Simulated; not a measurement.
# The cost of calculations on Mg4H8

Mg4H8 has 12 atoms, and is taken here as neutral and with spin multiplicity 3, which need not be its ground state. A run at the PBE0-D4/def2-TZVP level (176 basis functions) took 6.5 s, on 4 threads of an AMD EPYC 7B13 (Zen 3).

Neighbour distances: Mg–Mg 2.83 to 2.98 Å, Mg–H 1.71 to 2.09 Å. Single points, computed with an electronic-structure code. Settings: def2-TZVP (176 functions); unrestricted; no search from other starts. Hardware for each run: 4 threads of an AMD EPYC 7B13 (Zen 3).

| Method | Energy (hartree) | Wall time | Notes |
| --- | --- | --- | --- |
| PBE-D4 | −804.45054 | 3.2 s | started from an earlier run |
| r²SCAN-D4 | −804.85246 | 8.0 s | started from an earlier run |
| PBE0-D4 | −804.51554 | 6.5 s |  |

No ratio to PBE-D4 is drawn for r²SCAN-D4 or PBE0-D4, because of different settings or a start from an earlier run.

The PBE0-D4 run was launched with `dft run in.yaml --threads 4 --pin off --events-out ev --progress --plain --max-ram 3916MiB`.

Times are wall-clock times, each measured once on a shared host, where other jobs can slow it. The times of the program are those of a development build of December 2026. Results belong to these settings; their convergence is not shown here.
